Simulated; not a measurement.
# What r²SCAN and B3LYP cost for BN2H7O

BN2H7O has 11 atoms, and is taken here as neutral and with spin multiplicity 1. A geometry optimisation at the B3LYP-D4/6-31G* level (74 basis functions) needed 95 s, on 1 thread of an Arm Neoverse V1. Every run below took under five minutes.

Neighbour distances at the start: B–N 1.41 to 1.43 Å, O–H 0.97 to 0.99 Å, N–H 1.01 Å, B–H 1.19 Å. No bond of normal length joins BN2H5 and H2O, which come within 1.87 Å. Geometry optimisation, computed with an electronic-structure code. Settings: 6-31G* (74 functions). B3LYP-D4 took 95 s on 1 thread of an Arm Neoverse V1. Result: energy −213.86721 hartree, dipole 0.83 D.

Neighbour distances at the start: B–N 1.41 to 1.49 Å, O–H 0.97 to 0.99 Å, N–H 1.01 Å, B–H 1.21 Å. No bond of normal length joins BN2H5 and H2O, which come within 2.25 Å. Geometry optimisation, run with an electronic-structure code. Settings: def2-SVP (91 functions). r²SCAN took 27 s on 2 threads of an Arm Neoverse V2. Result: energy −213.58708 hartree, dipole 2.35 D.

The B3LYP-D4/6-31G* run was launched with `dft run input.yaml --threads 1 --pin off --max-ram 2048MiB --backend cpu --events-out ev --progress --plain --runs-dir out`.

Times are wall-clock times, each measured once on a shared host, where other jobs can slow it. The times of the program are those of a development build of December 2026. Unless noted, its times include a search for a lower state from other starts. Results belong to these settings; their convergence is not shown here.
